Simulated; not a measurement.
# Cs3H2: results and run times by method

Cs3H2 has 5 atoms, and is taken here with a charge of +1 and with spin multiplicity 3, which need not be its ground state. A run at the PBE0-D4/def2-TZVP level (99 basis functions) finished in 7.0 s, on 4 threads of an Arm Neoverse V2.

Neighbour distances: Cs–Cs 4.31 to 5.44 Å, Cs–H 2.67 to 2.89 Å. Single points, computed with an electronic-structure code. Settings: def2-TZVP (99 functions); unrestricted; no search from other starts; core potential. Each run used 4 threads of an Arm Neoverse V2.
- PBE-D4 (started from an earlier run): 2.9 s; energy −61.42415 hartree
- r²SCAN-D4 (started from an earlier run): 5.5 s; energy −61.43293 hartree
- PBE0-D4: 7.0 s; energy −61.39912 hartree

No ratio to PBE-D4 is drawn for r²SCAN-D4 or PBE0-D4, because of different settings or a start from an earlier run.

The PBE0-D4 run was launched with `dft run in.yaml --threads 4 --pin off --events-out ev --progress --plain --max-ram 3916MiB`.

Each time is the wall time of a single run on a shared host, where other jobs can slow it. The times of the program are those of a development build of December 2026. Results belong to these settings; their convergence is not shown here.
